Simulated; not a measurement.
# Timings for Li53: PBE, r²SCAN and more

The system is a supercell of composition Li53. A relaxation of the atoms at the r²SCAN level (53 atoms, 4×4×4 k mesh) took 7.3 min, on 4 threads of an Intel Xeon 6975P-C (Granite Rapids). Every run below took under ten minutes.

Starting cell: 53 atoms, edges of 10.528 Å, angles of 90°, 22.02 Å³ per atom. Relaxations of the atoms, computed with an electronic-structure code. Settings: a 4×4×4 k mesh; no spin polarisation.

| Method | Basis | Gap (eV) | Wall time | Hardware |
| --- | --- | --- | --- | --- |
| LDA | PAW, 420 eV | none | 3.1 min | 4 threads, Intel Xeon Platinum 8375C (Ice Lake) |
| PBE | PAW, 420 eV | none | 3.7 min | 4 threads, Intel Xeon Platinum 8375C (Ice Lake) |
| r²SCAN | PAW, 500 eV | none | 7.3 min | 4 threads, Intel Xeon 6975P-C (Granite Rapids) |

No ratio to PBE is drawn for r²SCAN, since the runs differ in hardware and settings.

The r²SCAN run was launched with `dft run input.yaml --threads 4 --pin off --max-ram 14336MiB --backend cpu --events-out ev --progress --plain --runs-dir out`.

Each time is the wall time of a single run on a host shared with other jobs, which makes it rough. The program was a development build of December 2026, and later builds may differ in speed. The results hold for the settings shown, and need not be converged.
